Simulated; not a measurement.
# How long does CCSD(T) take for Al4P?

Al4P has 5 atoms, and is taken here with a charge of +1 and with spin multiplicity 1. A run at the CCSD(T)/def2-TZVPP level (210 basis functions) needed 28 s, on 4 threads of an Arm Neoverse V1, building on an earlier run.

Neighbour distances: Al–P 2.37 to 2.38 Å, Al–Al 2.80 to 2.82 Å. Single points, run with an electronic-structure code. Settings: no search from other starts; started from an earlier run. Each run used 4 threads of an Arm Neoverse V1.

| Method | Basis | Energy (hartree) | Correlation energy (hartree) | HOMO–LUMO gap (eV) | Wall time | Notes |
| --- | --- | --- | --- | --- | --- | --- |
| BLYP-D4 | def2-TZVP (185 functions) | −1310.91361 | – | 1.22 | 2.2 s |  |
| revPBE-D4 | def2-TZVP (185 functions) | −1310.62275 | – | 1.21 | 2.2 s |  |
| r²SCAN-D4 | def2-TZVP (185 functions) | −1310.71817 | – | 1.38 | 4.9 s |  |
| HSE06-D4 | def2-TZVP (185 functions) | −1310.25930 | – | 1.84 | 3.3 s |  |
| PBE0-D4 | def2-TZVP (185 functions) | −1310.28793 | – | 2.55 | 3.8 s |  |
| MP2 | def2-TZVP (185 functions) | −1308.57529 | −0.39491 | – | 2.9 s | 25 frozen orbitals |
| CCSD(T) | def2-TZVPP (210 functions) | −1308.64796 | −0.46721 | – | 28 s | 25 frozen orbitals |

No ratio to BLYP-D4/def2-TZVP is drawn for the higher levels, because of different settings or a start from an earlier run.

The CCSD(T)/def2-TZVPP run was launched with `dft run in.yaml --threads 4 --pin off --events-out ev --progress --plain --max-ram 4787MiB`.

Times are wall-clock times, each measured once on a host shared with other jobs, which makes it rough. The program was a development build of December 2026, and later builds may differ in speed. Results belong to these settings; their convergence is not shown here.
